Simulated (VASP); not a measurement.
# NpTe: results and run times by method

The system is a crystal of composition NpTe. A run at the r²SCAN level (2 atoms, 10×10×8 k mesh) finished in 20 min in VASP, with 1 MPI rank on an Intel Xeon Platinum 8559C (Emerald Rapids).

Cell: 2 atoms, space group P-6m2, edges of 3.879, 3.879 and 4.254 Å, angles of 90°, 90° and 120°, 27.73 Å³ per atom. Single point with forces, stress and populations, computed with VASP 6.6.1. Settings: plane waves to 500 eV with PAW (Np, Te); a 10×10×8 k mesh; spin-polarised. PBEsol took 2.0 min with 1 MPI rank on an Intel Xeon Platinum 8488C (Sapphire Rapids). Result: no gap, pressure −0.4 GPa, net moment 4.68 μB.

Another cell: 2 atoms, edges of 4.165, 4.165 and 4.192 Å, angles of 90°, 90° and 120°, 31.48 Å³ per atom. Single point with forces, stress and populations, computed with VASP 6.6.1. Settings: plane waves to 800 eV with PAW (Np, Te); a 10×10×8 k mesh; spin-polarised. r²SCAN took 20 min with 1 MPI rank on an Intel Xeon Platinum 8559C (Emerald Rapids). Result: no gap, pressure 0.1 GPa, largest force 0.061 eV/Å, net moment 4.98 μB.

The time of r²SCAN includes a first step with PBE, which took 5.5 min.

Each step of the r²SCAN run was launched with `mpirun -np 1 vasp_std > vasp.out`.

Each time is the wall time of a single run on a host shared with other jobs, which makes it rough. Some runs may not have reached the lowest state. Results belong to these settings; their convergence is not shown here.
